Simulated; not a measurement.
# The cost of calculations on LiSiNHCl

LiSiNHCl has 5 atoms, and is taken here as neutral and with spin multiplicity 3, which need not be its ground state. A run at the PBE0/def2-TZVPD level (152 basis functions) finished in 13 s, on 1 thread of an Arm Neoverse V1. Every run below took under a minute.

Neighbour distances include: Si–Cl 2.35 Å, Si–N 1.67 Å, Li–Cl 2.26 Å, Li–Si 2.74 Å. Single point, run with an electronic-structure code. Settings: def2-TZVPD (152 functions); unrestricted. PBE0 took 13 s on 1 thread of an Arm Neoverse V1. Result: energy −812.25421 hartree.

Another geometry was used too. Neighbour distances include: Si–Cl 2.44 Å, Si–N 1.65 Å, Li–Cl 2.16 Å, Li–Si 2.67 Å. Single point, computed with an electronic-structure code. Settings: def2-SVP (64 functions); unrestricted; no search from other starts. r²SCAN-D4 took 3.9 s on 1 thread of an Arm Neoverse V1. Result: energy −812.18518 hartree.

The PBE0/def2-TZVPD run was launched with `dft run input.yaml --threads 1 --pin off --max-ram 2610MiB --events-out events.jsonl --progress --plain --runs-dir runs`.

Each time is the wall time of a single run on a shared host, where other jobs can slow it. The times of the program are those of a development build of December 2026. Unless noted, its times include a search for a lower state from other starts. Results belong to these settings; their convergence is not shown here.
